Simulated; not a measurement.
# How long does HSE06 take for Zn16CO16?

The system is a supercell of composition Zn16CO16 with a charge of −1 per cell. A run at the HSE06 level (33 atoms, 1×1×1 shifted k mesh) took 2.5 min, on 8 threads of an Intel Xeon Platinum 8259CL (Cascade Lake), building on an earlier run.

Cell: 33 atoms, edges of 6.560, 6.560 and 10.588 Å, angles of 90°, 90° and 120°, 11.96 Å³ per atom. Single points with forces, computed with an electronic-structure code. Settings: a 1×1×1 shifted k mesh; spin-polarised; total moment held. Each one ran with 8 threads of an Intel Xeon Platinum 8259CL (Cascade Lake).

| Method | Basis | Gap (eV) | Largest force (eV/Å) | Net moment (μB) | Wall time | Notes |
| --- | --- | --- | --- | --- | --- | --- |
| PBE | PAW (an earlier set), 550 eV | 0.58 | 0.017 | 1.00 | 11 s |  |
| r²SCAN | PAW (an earlier set), 500 eV | 0.92 | 0.216 | 1.00 | 15 s |  |
| HSE06 | PAW (an earlier set), 420 eV | 1.82 | 0.508 | 1.00 | 2.5 min | started from an earlier run; also populations, field gradients and analysis of states |

No ratio to PBE is drawn for r²SCAN or HSE06, since the runs differ in settings. At one k point in this cell, the results of HSE06 may be off.

The HSE06 run was launched with `dft run input.yaml --threads 8 --pin off --max-ram 19783MiB --backend cpu --events-out ev --progress --plain --runs-dir out`.

Each time is the wall time of a single run on a host shared with other jobs, which makes it rough. The program was a development build of December 2026, and later builds may differ in speed. With spin, its times can include a search for a lower state. Gaps lie between the cell's highest filled and lowest empty level on the k mesh. The 1×1×1 mesh is coarse, and a denser one would cost more. Results belong to these settings; their convergence is not shown here.
